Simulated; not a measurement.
Timings for In5Sb5H18: PBE, RPA@PBE and more

In5Sb5H18 has 28 atoms, and is taken here as neutral and with spin multiplicity 1. A run at the RPA@PBE/def2-TZVP level (608 basis functions) finished in 17 s, on one NVIDIA H100 GPU and 2 threads of an AMD EPYC 7R13 (Zen 3), building on an earlier run.

Neighbour distances: In–Sb 2.83 to 2.93 Å, Sb–H 1.72 Å, In–H 1.74 Å. Single points, computed with an electronic-structure code. Settings: no search from other starts; core potential. Hardware for each run: one NVIDIA H100 GPU and 2 threads of an AMD EPYC 7R13 (Zen 3).

Method     Basis                        Energy (hartree)  Correlation energy (hartree)  HOMO–LUMO gap (eV)  Dipole (D)  Wall time  Notes
PBE-D4     def2-TZVP (608 functions)    −2162.81325       –                             3.16                2.27        5.5 s      density fitting; started from an earlier run; also forces
r²SCAN-D4  def2-TZVP (608 functions)    −2163.66197       –                             3.53                2.42        8.6 s      density fitting; started from an earlier run; also forces
PBE0-D4    def2-TZVP (608 functions)    −2162.88999       –                             4.67                –           4.5 s      density fitting; started from an earlier run
PBE-QIDH   def2-mTZVPP (450 functions)  −2160.13072       –                             –                   –           18 s       40 frozen orbitals; density fitting; also forces
MP2        def2-TZVP (608 functions)    −2156.11933       −3.24668                      –                   –           9.5 s      40 frozen orbitals; started from an earlier run
RPA@PBE    def2-TZVP (608 functions)    −2157.34128       −4.68634                      –                   –           17 s       40 frozen orbitals; started from an earlier run

No ratio to PBE-D4/def2-TZVP is drawn for the higher levels, because of different settings or a start from an earlier run.

The RPA@PBE/def2-TZVP run was launched with:
    dft run in.yaml --threads 2 --pin off --events-out ev --progress --plain --max-ram 31744MiB --backend cuda --devices 0, --max-vram 18GiB

Times are wall-clock times, each measured once on a host shared with other jobs, which makes it rough. Other jobs may have used the GPU too. The program was a development build of December 2026, and later builds may differ in speed. The results hold for the settings shown, and need not be converged.
